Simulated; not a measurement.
TiNH3: results and run times by method

TiNH3 has 5 atoms, and is taken here with a charge of +1 and with spin multiplicity 6, which need not be its ground state. A run at the CCSDT(Q)/def2-SVP level (60 basis functions) took 1.7 min, on 1 thread of an Arm Neoverse V1. Every run below took under ten minutes.

Neighbour distances: Ti–N 2.18 Å, N–H 1.02 Å. Single points, computed with an electronic-structure code.

Method            Basis                       Energy (hartree)  Correlation energy (hartree)  Wall time  Hardware                                            Notes
PBE               def2-SVP (60 functions)     −904.99649        –                             32 s       1 thread, Arm Neoverse V1                           unrestricted
r²SCAN            def2-SVP (60 functions)     −905.24298        –                             2.0 min    1 thread, Arm Neoverse V1                           unrestricted
HF                def2-SVP (60 functions)     −904.00939        –                             3.7 s      1 thread, Arm Neoverse V1                           unrestricted
B3LYP             def2-SVP (60 functions)     −905.31390        –                             43 s       1 thread, Arm Neoverse V1                           unrestricted
PBE0              def2-SVP (60 functions)     −905.03796        –                             26 s       1 thread, Arm Neoverse V1                           unrestricted
ωB97M-V           def2-SVP (60 functions)     −905.20189        –                             4.8 min    1 thread, Arm Neoverse V1                           unrestricted
B2PLYP            def2-SVP (60 functions)     −904.97882        –                             33 s       1 thread, Arm Neoverse V1                           10 frozen orbitals; unrestricted
MP2               def2-SVP (60 functions)     −904.18134        −0.17782                      8.0 s      1 thread, Arm Neoverse V1                           10 frozen orbitals; restricted open-shell; density fitting; also forces
RPA@PBE           def2-SVP (60 functions)     −904.34779        −0.36149                      40 s       1 thread, Arm Neoverse V1                           10 frozen orbitals; unrestricted
SC-NEVPT2(11,11)  def2-SVP (60 functions)     −904.17777        –                             15 s       1 thread, Arm Neoverse V1                           frozen core; restricted open-shell
CCSD(T)           def2-SVP (60 functions)     −904.21465        −0.20526                      23 s       1 thread, Arm Neoverse V1                           10 frozen orbitals; unrestricted
CCSD(T)           def2-TZVPP (137 functions)  −904.45746        −0.25824                      41 s       1 × NVIDIA H100 + 2 threads, AMD EPYC 7R13 (Zen 3)  10 frozen orbitals; unrestricted; also forces
CCSDT(Q)          def2-SVP (60 functions)     −904.21556        −0.20617                      1.7 min    1 thread, Arm Neoverse V1                           10 frozen orbitals; unrestricted

No ratio to PBE/def2-SVP is drawn for the higher levels, because of different hardware or settings or searches for a lower state. CCSDT(Q)/def2-SVP lies 0.91 millihartree below CCSD(T)/def2-SVP.

The CCSDT(Q)/def2-SVP run was launched with:
    dft run in.yaml --threads 1 --pin off --events-out ev --progress --plain --max-ram 2393MiB

Times are wall-clock times, each measured once on a host shared with other jobs, which makes it rough. Other jobs may have used the GPU too. The times of the program are those of a development build of December 2026. Unless noted, its times include a search for a lower state from other starts. The results hold for the settings shown, and need not be converged.
